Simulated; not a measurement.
# What HF and r²SCAN cost for C5H7BO

C5H7BO (SMILES COC1=CC=CB1) has 14 atoms, and is taken here as neutral and with spin multiplicity 1. A run at the r²SCAN-D4/def2-SVP level (133 basis functions) finished in 1.5 s, on 2 threads of an Intel Xeon 6975P-C (Granite Rapids). Every run below took under ten seconds.

Neighbour distances include: C–O 1.35 to 1.41 Å, C–C 1.34 to 1.47 Å, B–C 1.55 to 1.61 Å, C–H 1.08 to 1.09 Å. Single points, run with an electronic-structure code. Hardware for each run: 2 threads of an Intel Xeon 6975P-C (Granite Rapids).
- r²SCAN-D4 (def2-SVP, 133 functions; no search from other starts): 1.5 s; energy −294.34558 hartree, HOMO–LUMO gap 1.53 eV
- HF (STO-3G, 42 functions): 0.20 s; energy −289.23868 hartree

No ratio is drawn from the two times, since the runs differ in settings.

The r²SCAN-D4/def2-SVP run was launched with `dft run input.yaml --threads 2 --pin off --max-ram 5220MiB --events-out events.jsonl --progress --plain --runs-dir runs`.

Times are wall-clock times, each measured once on a shared host, where other jobs can slow it. The program was a development build of December 2026, and later builds may differ in speed. Unless noted, its times include a search for a lower state from other starts. Results belong to these settings; their convergence is not shown here.
